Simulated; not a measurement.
# How long does ωB97 take for C8H12?

C8H12 (SMILES C=CC1CC=CCC1) has 20 atoms, and is taken here as neutral and with spin multiplicity 3, which need not be its ground state. A run at the ωB97/ANO-RCC-VTZP level (408 basis functions) needed 2.3 min, on one NVIDIA H100 GPU and 2 threads of an AMD EPYC 7R13 (Zen 3). Every run below took under five minutes.

Neighbour distances: C–C 1.33 to 1.53 Å, C–H 1.08 to 1.10 Å. Single point with forces, run with an electronic-structure code. Settings: ANO-RCC-VTZP (408 functions); restricted open-shell. ωB97 took 2.3 min on one NVIDIA H100 GPU and 2 threads of an AMD EPYC 7R13 (Zen 3). Result: energy −312.05796 hartree, dipole 0.24 D.

Another geometry was used too. Neighbour distances: C–C 1.35 to 1.62 Å, C–H 0.80 to 1.22 Å. No bond of normal length joins C8H9, H, H and H, which come within 1.37 Å. The geometry need not be a minimum. Single point with forces, run with an electronic-structure code. Settings: STO-3G (52 functions); restricted open-shell; no search from other starts. wPBEh took 2.8 s on 2 threads of an AMD EPYC 7R13 (Zen 3). Result: energy −307.20516 hartree, dipole 0.65 D.

The ωB97/ANO-RCC-VTZP run was launched with `dft run in.yaml --threads 2 --pin off --events-out ev --progress --plain --max-ram 32768MiB --backend cuda --devices 0, --max-vram 18GiB`.

Each time is the wall time of a single run on a host shared with other jobs, which makes it rough. Other jobs may have used the GPU too. The program was a development build of December 2026, and later builds may differ in speed. Unless noted, its times include a search for a lower state from other starts. Results belong to these settings; their convergence is not shown here.
